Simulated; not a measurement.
The cost of calculations on CHGaN

CHGaN has 4 atoms, and is taken here with a charge of +1 and with spin multiplicity 1. A run at the CCSDT(Q)/cc-pVDZ level (60 basis functions) took 62 s, on 1 thread of an AMD EPYC.

Neighbour distances: Ga–C 2.07 Å, C–N 1.21 Å, N–H 1.02 Å. Single points, computed with an electronic-structure code. Settings: cc-pVDZ (60 functions). Each one ran with 1 thread of an AMD EPYC.

Method         Energy (hartree)  Correlation energy (hartree)  HOMO–LUMO gap (eV)  Wall time  Notes
PBE            −2017.56576       –                             2.17                2.5 s
revPBE         −2017.81012       –                             –                   2.4 s
r²SCAN         −2017.89167       –                             –                   6.0 s      also forces
HF             −2015.83524       –                             –                   9.0 s      unrestricted
B3LYP          −2018.01986       –                             –                   3.6 s
CAM-B3LYP      −2018.03587       –                             –                   4.5 s
ωB97M-V        −2017.84134       –                             8.64                15 s       also forces
B2PLYP         −2017.46978       –                             –                   7.0 s      16 frozen orbitals
MP2            −2016.15204       −0.31680                      –                   9.5 s      16 frozen orbitals; unrestricted
RPA@PBE        −2016.31415       −0.51202                      –                   8.5 s      16 frozen orbitals
MRCISD+Q(8,8)  −2016.19042       –                             –                   41 s       frozen core
CCSD(T)        −2016.18989       −0.35465                      –                   8.0 s      16 frozen orbitals; also forces
BCCD(T)        −2016.18990       −0.35466                      –                   4.7 s      16 frozen orbitals
CCSDT(Q)       −2016.19199       −0.35675                      –                   62 s       16 frozen orbitals

With matching settings and hardware, MRCISD+Q(8,8) took about 16 times as long as PBE, BCCD(T) about 1.9 times and CCSDT(Q) about 25 times. No ratio to PBE is drawn for some of the others, because of different settings or possibly different loads on the hosts. CCSDT(Q) lies 2.10 millihartree below CCSD(T).

The CCSDT(Q) run was launched with:
    dft run in.yaml --threads 1 --pin off --events-out ev --progress --plain --max-ram 2393MiB

Times are wall-clock times, each measured once on a shared host, where other jobs can slow it. The times of the program are those of a development build of December 2026. Unless noted, its times include a search for a lower state from other starts. Results belong to these settings; their convergence is not shown here.
